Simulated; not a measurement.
# How long does CCSD(T) take for C2H5AlO?

C2H5AlO has 9 atoms, and is taken here as neutral and with spin multiplicity 1. A run at the CCSD(T)/def2-TZVPP level (205 basis functions) took 73 s, on 2 threads of an Arm Neoverse V1. Every run below took under five minutes.

Neighbour distances include: Al–O 2.19 Å, C–O 1.37 Å, C–C 1.32 Å, Al–H 1.68 Å. Single points, run with an electronic-structure code. Settings: def2-TZVPP (205 functions). Each one ran with 2 threads of an Arm Neoverse V1.

| Method | Energy (hartree) | Correlation energy (hartree) | HOMO–LUMO gap (eV) | Wall time | Notes |
| --- | --- | --- | --- | --- | --- |
| PBE-D4 | −396.55045 | – | – | 2.6 s |  |
| r²SCAN-D4 | −396.75061 | – | – | 5.0 s |  |
| B3LYP-D4 | −396.91183 | – | – | 2.6 s |  |
| PBE0-D4 | −396.57926 | – | 3.94 | 3.0 s |  |
| ωB97M-V | −396.79025 | – | – | 10 s |  |
| CCSD(T) | −396.13075 | −0.70250 | – | 73 s | 8 frozen orbitals |

On like hardware and at like settings, r²SCAN-D4 took about 2.0 times as long as PBE-D4, ωB97M-V about 3.9 times and CCSD(T) about 28 times.

The CCSD(T) run was launched with `dft run in.yaml --threads 2 --pin off --events-out ev --progress --plain --max-ram 4352MiB`.

Each time is the wall time of a single run on a shared host, where other jobs can slow it. The program was a development build of December 2026, and later builds may differ in speed. Unless noted, its times include a search for a lower state from other starts. The results hold for the settings shown, and need not be converged.
